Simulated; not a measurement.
# CoH3: results and run times by method

The system is a crystal of composition CoH3. A run at the r²SCAN level (8 atoms, 12×12×12 k mesh) needed 18 s, on 1 thread of an Intel Xeon Platinum 8488C (Sapphire Rapids). Every run below took under five minutes.

Cell: 8 atoms, space group P6_3/mmc, edges of 4.322, 4.322 and 2.516 Å, angles of 90°, 90° and 120°, 5.09 Å³ per atom. Single points with forces and stress, run with an electronic-structure code. Settings: a 12×12×12 k mesh; no spin polarisation. Hardware for each run: 1 thread of an Intel Xeon Platinum 8488C (Sapphire Rapids).

| Method | Basis | Gap (eV) | Pressure (GPa) | Largest force (eV/Å) | Wall time | Notes |
| --- | --- | --- | --- | --- | --- | --- |
| PBE | PAW, 420 eV | none | 0.0 | 0.001 | 86 s | also bands on a path, DOS, Bader charges, populations and fields on a grid |
| r²SCAN | PAW, 500 eV | none | −5.2 | 0.171 | 18 s |  |

No ratio is drawn from the two times, since the runs differ in settings.

The r²SCAN run was launched with `dft run input.yaml --threads 1 --pin off --max-ram 2560MiB --backend cpu --events-out ev --progress --plain --runs-dir out`.

Each time is the wall time of a single run on a shared host, where other jobs can slow it. The program was a development build of December 2026, and later builds may differ in speed. The results hold for the settings shown, and need not be converged.
